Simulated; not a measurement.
# C3HF5O: results and run times by method

C3HF5O (SMILES O=CC(F)(F)C(F)(F)F) has 10 atoms, and is taken here as neutral and with spin multiplicity 1. A run at the CCSD(T)/def2-SVP level (131 basis functions) took 46 s, on 4 threads of an Arm Neoverse V1. Every run below took under a minute.

Neighbour distances: C–F 1.33 to 1.35 Å, C–O 1.20 Å, C–C 1.54 Å, C–H 1.12 Å. Single points, computed with an electronic-structure code. Hardware for each run: 4 threads of an Arm Neoverse V1.
- PBE0 (def2-SVPD, 206 functions; also forces): 6.3 s; energy −688.18179 hartree, HOMO–LUMO gap 6.47 eV, dipole 1.75 D
- MP2 (def2-TZVPP, 293 functions; 9 frozen orbitals): 12 s; energy −688.45022 hartree, correlation energy −1.92591 hartree
- CCSD(T) (def2-SVP, 131 functions; 9 frozen orbitals): 46 s; energy −687.21511 hartree, correlation energy −1.53898 hartree

No ratio to PBE0/def2-SVPD is drawn for MP2/def2-TZVPP or CCSD(T)/def2-SVP, since the runs differ in settings.

Another geometry was used too. Neighbour distances: C–F 1.33 to 1.35 Å, C–O 1.18 Å, C–C 1.55 Å, C–H 1.10 Å. Single point, run with an electronic-structure code. Settings: def2-SVP (131 functions); no search from other starts. r²SCAN-D4 took 2.2 s on 4 threads of an Arm Neoverse V1. Result: energy −688.50617 hartree.

The CCSD(T)/def2-SVP run was launched with `dft run input.yaml --threads 4 --pin off --max-ram 7830MiB --events-out events.jsonl --progress --plain --runs-dir runs`.

Each time is the wall time of a single run on a host shared with other jobs, which makes it rough. The times of the program are those of a development build of December 2026. Unless noted, its times include a search for a lower state from other starts. Results belong to these settings; their convergence is not shown here.
